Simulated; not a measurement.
# Timings for CdZnSe2: PBE, G₀W₀@PBE and more

The system is a crystal of composition CdZnSe2. A run at the G₀W₀@PBE level (4 atoms, 4×4×4 k mesh) needed 8.7 min, on 2 threads of an Arm Neoverse V2.

Cell: 4 atoms, space group R3m, edges of 7.271 Å, angles of 33.2°, 25.70 Å³ per atom. Single points, run with an electronic-structure code. Settings: no spin polarisation.

| Method | Basis | k mesh | Gap (eV) | Pressure (GPa) | Largest force (eV/Å) | Wall time | Hardware | Notes |
| --- | --- | --- | --- | --- | --- | --- | --- | --- |
| PBE | PAW, 420 eV | 8×8×8 | 0.69 | 1.8 | 0.037 | 15 s | 2 threads, Arm Neoverse V2 | also forces, stress and bands on a path |
| r²SCAN | PAW, 500 eV | 8×8×8 | 1.20 | 0.0 | 0.003 | 30 s | 2 threads, Arm Neoverse V2 | also forces, stress and bands on a path |
| HSE06 | PAW, 420 eV | 4×4×4 | 1.70 | 0.7 | 0.084 | 99 s | 4 threads, Intel Xeon at 2.5 GHz (Skylake/Cascade Lake) | also forces, stress and fields on a grid |
| HSE06 | PAW, 420 eV | 6×6×6 | 1.69 | 0.6 | 0.099 | 4.4 min | 4 threads, Arm Neoverse V1 | also forces, stress and bands on a path |
| G₀W₀@PBE | PAW, 420 eV | 4×4×4 | 1.43 | – | – | 8.7 min | 2 threads, Arm Neoverse V2 | 306 empty bands; screening to 120 eV; contour deformation |

No ratio to PBE is drawn for the higher levels, since the runs differ in hardware or settings. The 1.43 eV of G₀W₀@PBE is a quasiparticle gap; its starting point has 0.68 eV.

Starting cell: 4 atoms, space group R3m, edges of 7.340 Å, angles of 33.3°, 26.57 Å³ per atom. Relaxations of cell and atoms, computed with an electronic-structure code. Further output: fields on a grid. Settings: a 6×6×6 k mesh; no spin polarisation. Each run used 2 threads of an Arm Neoverse V2.

| Method | Basis | Relaxed volume (Å³/atom) | Gap (eV) | Wall time |
| --- | --- | --- | --- | --- |
| PBEsol | PAW, 420 eV | 25.15 | 0.63 | 24 s |
| r²SCAN | PAW, 500 eV | 25.70 | 1.20 | 72 s |

No cost ratio is given, since the runs differ in settings.

The G₀W₀@PBE run was launched with `dft run input.yaml --threads 2 --pin off --max-ram 2211MiB --backend cpu --events-out ev --progress --plain --runs-dir out`.

Each time is the wall time of a single run on a shared host, where other jobs can slow it. The program was a development build of December 2026, and later builds may differ in speed. Gaps are read on the k mesh, which can miss the band edges. The results hold for the settings shown, and need not be converged.
